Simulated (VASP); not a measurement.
The cost of calculations on LiP

The system is a crystal of composition LiP. A run at the r²SCAN level (2 atoms, 12×12×12 k mesh) needed 1.7 min in VASP, with 1 MPI rank on an AMD EPYC 7R13 (Zen 3).

Cell: 2 atoms, space group Fm-3m, edges of 3.430 Å, angles of 60°, 14.26 Å³ per atom. Single point, run with VASP 6.6.1. Settings: plane waves to 520 eV with PAW (Li_sv, P); a 9×9×9 k mesh; no spin polarisation. PBE took 15 s with 1 MPI rank on an Intel Xeon Platinum 8488C (Sapphire Rapids). Result: no gap.

Another cell: 2 atoms, space group Fm-3m, edges of 3.428 Å, angles of 60°, 14.25 Å³ per atom. Single point, run with VASP 6.6.1. Settings: plane waves to 830 eV with PAW (Li_sv, P); a 12×12×12 k mesh; no spin polarisation. r²SCAN took 1.7 min with 1 MPI rank on an AMD EPYC 7R13 (Zen 3). Result: no gap, pressure 5.1 GPa.

The time of r²SCAN includes a first step with PBE, which took 17 s.

Each step of the r²SCAN run was launched with:
    mpirun -np 1 vasp_std > vasp.out

Each time is the wall time of a single run on a host shared with other jobs, which makes it rough. Results belong to these settings; their convergence is not shown here.
